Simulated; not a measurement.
# CHClF2Si: results and run times by method

CHClF2Si (SMILES FC(F)[Si]Cl) has 6 atoms, and is taken here as neutral and with spin multiplicity 1. A run at the r²SCAN-D4/def2-SVP level (83 basis functions) needed 2.0 s, on 1 thread of an Arm Neoverse V2. Every run below took under ten seconds.

Neighbour distances: Si–Cl 2.05 Å, Si–C 2.00 Å, C–F 1.36 Å, C–H 1.10 Å. Single points, computed with an electronic-structure code. Each one ran with 1 thread of an Arm Neoverse V2.

| Method | Basis | Energy (hartree) | Wall time | Notes |
| --- | --- | --- | --- | --- |
| r²SCAN-D4 | def2-SVP (83 functions) | −987.48443 | 2.0 s | no search from other starts |
| HF | STO-3G (34 functions) | −974.25140 | 0.16 s |  |

No cost ratio is given, since the runs differ in settings.

The r²SCAN-D4/def2-SVP run was launched with `dft run input.yaml --threads 1 --pin off --max-ram 2610MiB --events-out events.jsonl --progress --plain --runs-dir runs`.

Times are wall-clock times, each measured once on a shared host, where other jobs can slow it. The times of the program are those of a development build of December 2026. Unless noted, its times include a search for a lower state from other starts. The results hold for the settings shown, and need not be converged.
